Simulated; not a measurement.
# The cost of calculations on PBr

PBr has 2 atoms, and is taken here as neutral and with spin multiplicity 3, which need not be its ground state. A run at the CCSDT(Q)/aug-cc-pVDZ level (63 basis functions) needed 1.7 min, on 1 thread of an Intel Xeon at 2.5 GHz. Every run below took under five minutes.

Neighbour distances: P–Br 2.32 Å. Single points, computed with an electronic-structure code. Hardware for each run: 1 thread of an Intel Xeon at 2.5 GHz.

| Method | Basis | Energy (hartree) | Correlation energy (hartree) | Dipole (D) | Wall time | Notes |
| --- | --- | --- | --- | --- | --- | --- |
| BLYP | aug-cc-pVDZ (63 functions) | −2915.48213 | – | – | 2.9 s | unrestricted |
| PBE | aug-cc-pVDZ (63 functions) | −2914.90913 | – | – | 2.3 s | unrestricted |
| r²SCAN | aug-cc-pVDZ (63 functions) | −2915.41013 | – | 0.86 | 8.0 s | unrestricted; also forces |
| HF | aug-cc-pVDZ (63 functions) | −2913.12809 | – | – | 3.0 s | unrestricted |
| B3LYP | aug-cc-pVDZ (63 functions) | −2915.49703 | – | – | 3.6 s | unrestricted |
| r²SCAN0 | aug-cc-pVDZ (63 functions) | −2915.40526 | – | – | 7.5 s | unrestricted |
| ωB97M-V | aug-cc-pVDZ (63 functions) | −2915.28432 | – | 1.15 | 18 s | unrestricted; also forces |
| B2PLYP | aug-cc-pVDZ (63 functions) | −2914.89218 | – | – | 6.0 s | 19 frozen orbitals; unrestricted |
| MP2 | aug-cc-pVDZ (63 functions) | −2913.32880 | −0.20070 | – | 2.6 s | 19 frozen orbitals; unrestricted |
| RPA@PBE | aug-cc-pVDZ (63 functions) | −2913.46167 | −0.35932 | – | 3.9 s | 19 frozen orbitals; unrestricted |
| SC-NEVPT2(8,7) | cc-pVDZ (45 functions) | −2913.31470 | – | – | 27 s | frozen core; restricted open-shell; also forces |
| CCSD(T) | aug-cc-pVDZ (63 functions) | −2913.36511 | −0.23702 | – | 20 s | 19 frozen orbitals; unrestricted; also forces |
| CCSDT(Q) | aug-cc-pVDZ (63 functions) | −2913.36690 | −0.23880 | – | 1.7 min | 19 frozen orbitals; unrestricted |

No ratio to PBE/aug-cc-pVDZ is drawn for the higher levels, because of different settings or searches for a lower state. CCSDT(Q)/aug-cc-pVDZ lies 1.79 millihartree below CCSD(T)/aug-cc-pVDZ.

The CCSDT(Q)/aug-cc-pVDZ run was launched with `dft run in.yaml --threads 1 --pin off --events-out ev --progress --plain --max-ram 2393MiB`.

Times are wall-clock times, each measured once on a shared host, where other jobs can slow it. The times of the program are those of a development build of December 2026. Unless noted, its times include a search for a lower state from other starts. The results hold for the settings shown, and need not be converged.
